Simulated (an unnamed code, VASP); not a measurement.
# RhTe at 6 levels of theory: results, times and hardware

The system is a crystal of composition RhTe. A run at the HSE06 level (4 atoms, 5×5×3 k mesh) finished in 5.4 min in the unnamed code, on 2 threads of an Arm Neoverse V2.

Cell: 4 atoms, space group P6_3/mmc, edges of 3.990, 3.990 and 5.660 Å, angles of 90°, 90° and 120°, 19.51 Å³ per atom. Single points with forces and stress, run with the unnamed code. Settings: no spin polarisation.

| Method | Basis | k mesh | Gap (eV) | Pressure (GPa) | Wall time | Hardware | Notes |
| --- | --- | --- | --- | --- | --- | --- | --- |
| PBE | PAW, 420 eV | 6×6×4 | none | 5.7 | 3.2 s | 1 thread, Arm Neoverse V2 |  |
| r²SCAN | PAW, 500 eV | 5×5×3 | none | 3.3 | 12 s | 2 threads, Arm Neoverse V2 | also bands on a path and fields on a grid |
| HSE06 | PAW, 420 eV | 5×5×3 | none | −0.3 | 5.4 min | 2 threads, Arm Neoverse V2 | also bands on a path |
| PBE0 | PAW, 420 eV | 5×5×3 | none | −0.6 | 45 s | 2 threads, Arm Neoverse V2 | also fields on a grid |

No ratio to PBE is drawn for r²SCAN, HSE06 or PBE0, since the runs differ in hardware and settings.

The cell is the same as above. Single points with forces and stress, run with VASP 6.6.1. Settings: no spin polarisation.

| Method | Basis | k mesh | Gap (eV) | Pressure (GPa) | Hardware | Notes |
| --- | --- | --- | --- | --- | --- | --- |
| PBE | PAW (Rh_pv, Te), 520 eV | 6×6×4 | none | 5.5 | 1 MPI rank, Intel Xeon 6975P-C (Granite Rapids) |  |
| r²SCAN | PAW (Rh_pv, Te), 520 eV | 5×5×3 shifted | none | 3.6 | 1 MPI rank, Intel Xeon Platinum 8259CL (Cascade Lake) | symmetry off |
| HSE06 | PAW (Rh_pv, Te), 400 eV | 5×5×3 | none | −1.1 | 1 MPI rank, Intel Xeon Platinum 8375C (Ice Lake) |  |

The starting cell is the same as above. Relaxations at fixed volume, run with the unnamed code. Settings: an 8×8×4 k mesh; no spin polarisation. Each run used 4 threads of an Arm Neoverse V2.

| Method | Basis | Gap (eV) | Wall time |
| --- | --- | --- | --- |
| LDA | PAW, 420 eV | none | 3.5 s |
| r²SCAN-D3(BJ)-ATM | PAW, 500 eV | none | 13 s |

No ratio is drawn from the two times, since the runs differ in settings.

The HSE06 (unnamed code) run was launched with `dft run input.yaml --threads 2 --pin off --max-ram 5632MiB --backend cpu --events-out ev --progress --plain --runs-dir out`.

Times are wall-clock times, each measured once on a host shared with other jobs, which makes it rough. The times of the unnamed code are those of a development build of December 2026. The results hold for the settings shown, and need not be converged.
